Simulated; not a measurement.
Timings for C2H5MgO: HF and r²SCAN

C2H5MgO (SMILES C[CH]1[OH]->[Mg]1) has 9 atoms, and is taken here as neutral and with spin multiplicity 2. A run at the r²SCAN-D4/def2-SVP level (85 basis functions) took 2.5 s, on 2 threads of an Arm Neoverse V2.

Neighbour distances include: Mg–O 2.03 Å, Mg–C 2.16 Å, C–O 1.47 Å, C–C 1.51 Å. Single points, computed with an electronic-structure code. Settings: unrestricted. Hardware for each run: 2 threads of an Arm Neoverse V2.

Method     Basis                    Energy (hartree)  Wall time  Notes
r²SCAN-D4  def2-SVP (85 functions)  −354.16691        2.5 s      no search from other starts
HF         STO-3G (29 functions)    −348.58532        0.12 s

No ratio is drawn from the two times, since the runs differ in settings.

The r²SCAN-D4/def2-SVP run was launched with:
    dft run input.yaml --threads 2 --pin off --max-ram 4350MiB --events-out events.jsonl --progress --plain --runs-dir runs

Each time is the wall time of a single run on a host shared with other jobs, which makes it rough. The program was a development build of December 2026, and later builds may differ in speed. Unless noted, its times include a search for a lower state from other starts. Results belong to these settings; their convergence is not shown here.
